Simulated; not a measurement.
Timings for CH4BClO: PBE, CCSD(T) and more

CH4BClO has 8 atoms, and is taken here as neutral and with spin multiplicity 1. A run at the CCSD(T)/def2-TZVPP level (191 basis functions) finished in 45 s, on 2 threads of an Arm Neoverse V2. Every run below took under a minute.

Neighbour distances include: B–Cl 1.76 Å, C–O 1.42 Å, B–O 1.33 Å, C–H 1.09 Å. The geometry need not be a minimum. Single points, computed with an electronic-structure code. Each one ran with 2 threads of an Arm Neoverse V2.

Method     Basis                       Energy (hartree)  Correlation energy (hartree)  HOMO–LUMO gap (eV)  Wall time  Notes
BLYP-D4    def2-TZVPP (191 functions)  −600.89203        –                             –                   1.8 s
PBE-D4     def2-TZVPP (191 functions)  −600.56806        –                             –                   1.8 s
B97M-V     def2-TZVPP (191 functions)  −600.80184        –                             –                   8.0 s
r²SCAN-D4  def2-TZVPP (191 functions)  −600.82281        –                             –                   3.5 s
HF         STO-3G (28 functions)       −592.62484        –                             –                   0.10 s
B3LYP-D4   def2-TZVPP (191 functions)  −600.96501        –                             –                   2.2 s
PBE0-D4    def2-TZVPP (191 functions)  −600.61809        –                             8.48                2.2 s
ωB97M-V    def2-TZVPP (191 functions)  −600.85085        –                             –                   6.5 s
PBE-QIDH   def2-TZVPP (191 functions)  −600.51247        –                             –                   3.9 s      8 frozen orbitals
MP2        def2-QZVPP (361 functions)  −600.16906        −0.75419                      –                   13 s       8 frozen orbitals
RPA@PBE    def2-TZVPP (191 functions)  −600.49715        −1.14665                      –                   3.8 s      8 frozen orbitals
CCSD(T)    def2-TZVPP (191 functions)  −600.15994        −0.76465                      –                   45 s       8 frozen orbitals

With matching settings and hardware, PBE-QIDH/def2-TZVPP took about 2.2 times as long as PBE-D4/def2-TZVPP, RPA@PBE/def2-TZVPP about 2.1 times and CCSD(T)/def2-TZVPP about 25 times. No ratio to PBE-D4/def2-TZVPP is drawn for MP2/def2-QZVPP, since the runs differ in settings.

The CCSD(T)/def2-TZVPP run was launched with:
    dft run in.yaml --threads 2 --pin off --events-out ev --progress --plain --max-ram 4352MiB

Times are wall-clock times, each measured once on a shared host, where other jobs can slow it. The times of the program are those of a development build of December 2026. Unless noted, its times include a search for a lower state from other starts. Results belong to these settings; their convergence is not shown here.
